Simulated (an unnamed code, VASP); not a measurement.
# What PBE and r²SCAN cost for PtPdBi2

The system is a crystal of composition PtPdBi2. A run at the r²SCAN level (4 atoms, 6×6×4 k mesh) needed 1.9 min in VASP, with 1 MPI rank on an Intel Xeon 6975P-C (Granite Rapids).

Starting cell: 4 atoms, space group P-3m1, edges of 4.329, 4.329 and 5.626 Å, angles of 90°, 90° and 120°, 22.83 Å³ per atom. Relaxation of cell and atoms, run with the unnamed code. Settings: plane waves to 420 eV with PAW; a 12×12×8 k mesh; no spin polarisation; PBE. Result: relaxed volume 23.48 Å³/atom, no gap.

Another cell: 4 atoms, space group P-3m1, edges of 4.343, 4.343 and 5.645 Å, angles of 90°, 90° and 120°, 23.05 Å³ per atom. Single point with forces, stress and fields on a grid, computed with VASP 6.6.1. Settings: plane waves to 520 eV with PAW (Bi_d, Pd, Pt); a 6×6×4 k mesh; no spin polarisation. r²SCAN took 1.9 min with 1 MPI rank on an Intel Xeon 6975P-C (Granite Rapids). Result: no gap, pressure −0.7 GPa, largest force 0.013 eV/Å.

The time of r²SCAN includes a first step with PBE, which took 36 s.

Each step of the r²SCAN run was launched with `mpirun -np 1 vasp_std > vasp.out`.

Times are wall-clock times, each measured once on a shared host, where other jobs can slow it. The unnamed code was a development build of December 2026. The results hold for the settings shown, and need not be converged.
